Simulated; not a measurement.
# C2H2OSe: results and run times by method

C2H2OSe has 6 atoms, and is taken here as neutral and with spin multiplicity 1. A run at the CCSD(T)/def2-TZVPP level (169 basis functions) needed 62 s, on 2 threads of an Arm Neoverse V1. Every run below took under five minutes.

Neighbour distances include: Se–O 1.85 Å, C–O 1.29 Å, C–C 1.20 Å, Se–H 1.47 Å. Single points, run with an electronic-structure code. Settings: def2-TZVPP (169 functions). Hardware for each run: 2 threads of an Arm Neoverse V1.

| Method | Energy (hartree) | Correlation energy (hartree) | HOMO–LUMO gap (eV) | Wall time | Notes |
| --- | --- | --- | --- | --- | --- |
| PBE-D4 | −2553.60290 | – | – | 1.8 s |  |
| r²SCAN-D4 | −2554.03542 | – | – | 3.8 s |  |
| B3LYP-D4 | −2554.17776 | – | – | 2.7 s |  |
| PBE0-D4 | −2553.67337 | – | 4.88 | 2.7 s |  |
| ωB97M-V | −2553.94730 | – | – | 8.0 s |  |
| CCSD(T) | −2552.39780 | −0.85347 | – | 62 s | 12 frozen orbitals |

At the same numerical settings on the same kind of machine, r²SCAN-D4 took about 2.1 times as long as PBE-D4, ωB97M-V about 4.6 times and CCSD(T) about 35 times.

The CCSD(T) run was launched with `dft run in.yaml --threads 2 --pin off --events-out ev --progress --plain --max-ram 4352MiB`.

Times are wall-clock times, each measured once on a host shared with other jobs, which makes it rough. The times of the program are those of a development build of December 2026. Unless noted, its times include a search for a lower state from other starts. Results belong to these settings; their convergence is not shown here.
